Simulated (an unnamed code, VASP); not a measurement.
YP: results and run times by method

The system is a crystal of composition YP. A relaxation of cell and atoms at the r²SCAN+rVV10 level (8 atoms, 6×6×2 k mesh) took 94 s in the unnamed code, on 4 threads of an Arm Neoverse V1.

Starting cell: 8 atoms, space group P6_3mc, edges of 4.693, 4.693 and 10.934 Å, angles of 90°, 90° and 120°, 26.07 Å³ per atom. Relaxation of cell and atoms, run with the unnamed code. Further output: fields on a grid. Settings: plane waves to 500 eV with PAW; a 6×6×2 k mesh; no spin polarisation. r²SCAN+rVV10 took 94 s on 4 threads of an Arm Neoverse V1. Result: relaxed volume 27.03 Å³/atom, gap 0.55 eV.

The cell is the same as at the start above. Single point with forces, stress and fields on a grid, computed with VASP 6.6.1. Settings: plane waves to 500 eV with PAW (P, Y_sv); a 6×6×2 k mesh; no spin polarisation; PBEsol with 1 MPI rank on an Intel Xeon. Result: gap 0.04 eV, pressure 0.0 GPa.

The r²SCAN+rVV10 run was launched with:
    dft run input.yaml --threads 4 --pin off --max-ram 4608MiB --backend cpu --events-out ev --progress --plain --runs-dir out

Times are wall-clock times, each measured once on a shared host, where other jobs can slow it. The unnamed code was a development build of December 2026, and later builds may differ in speed. Gaps are read on the k mesh, which can miss the band edges. Results belong to these settings; their convergence is not shown here.
